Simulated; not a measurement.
# CCuFSn: results and run times by method

CCuFSn (SMILES [F][Sn]1=[C+][Cu-]1) has 4 atoms, and is taken here as neutral and with spin multiplicity 1. A run at the r²SCAN-D4/def2-SVP level (85 basis functions) took 1.6 s, on 1 thread of an Intel Xeon 6975P-C (Granite Rapids). Every run below took under ten seconds.

Neighbour distances: Cu–Sn 3.25 Å, Sn–F 2.10 Å, Sn–C 2.24 Å, Cu–C 1.89 Å. Single points, computed with an electronic-structure code. Hardware for each run: 1 thread of an Intel Xeon 6975P-C (Granite Rapids).
- r²SCAN-D4 (def2-SVP, 85 functions; no search from other starts; core potential): 1.6 s; energy −1992.28708 hartree, HOMO–LUMO gap 0.48 eV
- HF (STO-3G, 55 functions): 9.0 s; energy −7718.85514 hartree

No ratio is drawn from the two times, since the runs differ in settings.

The r²SCAN-D4/def2-SVP run was launched with `dft run input.yaml --threads 1 --pin off --max-ram 2610MiB --events-out events.jsonl --progress --plain --runs-dir runs`.

Times are wall-clock times, each measured once on a shared host, where other jobs can slow it. The times of the program are those of a development build of December 2026. Unless noted, its times include a search for a lower state from other starts. The results hold for the settings shown, and need not be converged.
